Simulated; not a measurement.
# What HF and r²SCAN cost for C3H2FO

C3H2FO (SMILES [O-]C=C=CF) has 7 atoms, and is taken here with a charge of −1 and with spin multiplicity 1. A run at the r²SCAN-D4/def2-SVPD level (122 basis functions) finished in 3.3 s, on 2 threads of an Intel Xeon at 2.5 GHz (Skylake/Cascade Lake). Every run below took under ten seconds.

Neighbour distances: C–F 1.47 Å, C–O 1.25 Å, C–C 1.28 to 1.35 Å, C–H 1.08 to 1.14 Å. Single points, run with an electronic-structure code. Hardware for each run: 2 threads of an Intel Xeon at 2.5 GHz (Skylake/Cascade Lake).

| Method | Basis | Energy (hartree) | HOMO–LUMO gap (eV) | Wall time | Notes |
| --- | --- | --- | --- | --- | --- |
| r²SCAN-D4 | def2-SVPD (122 functions) | −290.20338 | 4.56 | 3.3 s | no search from other starts |
| HF | STO-3G (27 functions) | −284.96812 | – | 0.41 s |  |

No ratio is drawn from the two times, since the runs differ in settings.

The r²SCAN-D4/def2-SVPD run was launched with `dft run input.yaml --threads 2 --pin off --max-ram 4350MiB --events-out events.jsonl --progress --plain --runs-dir runs`.

Times are wall-clock times, each measured once on a host shared with other jobs, which makes it rough. The program was a development build of December 2026, and later builds may differ in speed. Unless noted, its times include a search for a lower state from other starts. The results hold for the settings shown, and need not be converged.
